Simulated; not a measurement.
How long does r²SCAN take for LiAuZn2?

The system is a crystal of composition LiAuZn2. A relaxation of cell and atoms at the r²SCAN level (4 atoms, 14×14×14 k mesh) took 1.8 min, on 1 thread of an Arm Neoverse V2. Every run below took under five minutes.

Starting cell: 4 atoms, space group Fm-3m, edges of 4.417 Å, angles of 60°, 15.23 Å³ per atom. Relaxations of cell and atoms, computed with an electronic-structure code. Settings: a 14×14×14 k mesh; no spin polarisation.

Method  Basis        Relaxed volume (Å³/atom)  Gap (eV)  Wall time  Hardware
PBE     PAW, 420 eV  15.11                     none      46 s       1 thread, Arm Neoverse V1
r²SCAN  PAW, 500 eV  14.55                     none      1.8 min    1 thread, Arm Neoverse V2

No cost ratio is given, since the runs differ in hardware and settings.

The r²SCAN run was launched with:
    dft run input.yaml --threads 1 --pin off --max-ram 2560MiB --backend cpu --events-out ev --progress --plain --runs-dir out

Times are wall-clock times, each measured once on a host shared with other jobs, which makes it rough. The times of the program are those of a development build of December 2026. The results hold for the settings shown, and need not be converged.
